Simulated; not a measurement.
# Timings for C5H11BO: r²SCAN, CCSD(T) and more

C5H11BO (SMILES CC12[BH2-][O+]1CCC2) has 18 atoms, and is taken here as neutral and with spin multiplicity 1. A run at the CCSD(T)/def2-SVP level (153 basis functions) finished in 2.3 min, on 2 threads of an Arm Neoverse N1. Every run below took under five minutes.

Neighbour distances include: C–O 1.44 to 1.55 Å, B–O 1.66 Å, C–C 1.51 to 1.54 Å, B–C 1.57 Å. Single points, run with an electronic-structure code. Hardware for each run: 2 threads of an Arm Neoverse N1.
- PBE0 (def2-SVPD, 231 functions; also forces): 23 s; energy −296.64663 hartree, HOMO–LUMO gap 8.02 eV, dipole 3.08 D
- MP2 (def2-TZVPP, 371 functions; 7 frozen orbitals): 40 s; energy −296.57071 hartree, correlation energy −1.20548 hartree
- CCSD(T) (def2-SVP, 153 functions; 7 frozen orbitals): 2.3 min; energy −296.12764 hartree, correlation energy −1.09055 hartree

No ratio to PBE0/def2-SVPD is drawn for MP2/def2-TZVPP or CCSD(T)/def2-SVP, since the runs differ in settings.

Another geometry was used too. Neighbour distances include: C–O 1.42 to 1.48 Å, B–O 1.58 Å, C–C 1.51 to 1.53 Å, B–C 1.56 Å. Single point, computed with an electronic-structure code. Settings: def2-SVP (153 functions); no search from other starts. r²SCAN-D4 took 6.6 s on 2 threads of an Arm Neoverse N1. Result: energy −296.79917 hartree, HOMO–LUMO gap 7.46 eV.

The CCSD(T)/def2-SVP run was launched with `dft run input.yaml --threads 2 --pin off --max-ram 5220MiB --events-out events.jsonl --progress --plain --runs-dir runs`.

Times are wall-clock times, each measured once on a shared host, where other jobs can slow it. The program was a development build of December 2026, and later builds may differ in speed. Unless noted, its times include a search for a lower state from other starts. The results hold for the settings shown, and need not be converged.
